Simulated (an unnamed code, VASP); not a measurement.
# How long does B3LYP take for MgRh?

The system is a crystal of composition MgRh. A run at the B3LYP-D3(BJ) level (2 atoms, 5×5×5 k mesh) finished in 2.6 min in the unnamed code, on 2 threads of an AMD EPYC (Zen 3).

Starting cell: 2 atoms, space group Pm-3m, edges of 3.099 Å, angles of 90°, 14.88 Å³ per atom. Relaxations of cell and atoms, run with VASP 6.6.1. Settings: no spin polarisation.

| Method | Basis | k mesh | Relaxed volume (Å³/atom) | Gap (eV) |
| --- | --- | --- | --- | --- |
| PBE | PAW (Mg, Rh_pv), 600 eV | 14×14×14 | 15.20 | none |
| PBEsol | PAW (Mg, Rh_pv), 600 eV | 14×14×14 | 14.65 | none |
| r²SCAN | PAW (Mg, Rh_pv), 600 eV | 14×14×14 | 14.73 | none |
| r²SCAN | PAW (Mg, Rh_pv), 660 eV | 16×16×16 | 14.75 | none |

The cell relaxes to 14.73 Å³ per atom with r²SCAN (14×14×14 mesh), against 15.20 with PBE. r²SCAN (14×14×14 mesh) includes a first step with PBE. r²SCAN (16×16×16 mesh) includes a first relaxation with PBE.

Another cell: 2 atoms, edges of 3.099 Å, angles of 90°, 14.88 Å³ per atom. Single point with forces, stress and fields on a grid, computed with the unnamed code. Settings: plane waves to 420 eV with PAW; a 5×5×5 k mesh; no spin polarisation. B3LYP-D3(BJ) took 2.6 min on 2 threads of an AMD EPYC (Zen 3). Result: no gap, pressure −7.6 GPa, largest force 0.315 eV/Å.

The B3LYP-D3(BJ) run was launched with `dft run input.yaml --threads 2 --pin off --max-ram 5632MiB --backend cpu --events-out ev --progress --plain --runs-dir out`.

Each time is the wall time of a single run on a shared host, where other jobs can slow it. The times of the unnamed code are those of a development build of December 2026. The results hold for the settings shown, and need not be converged.
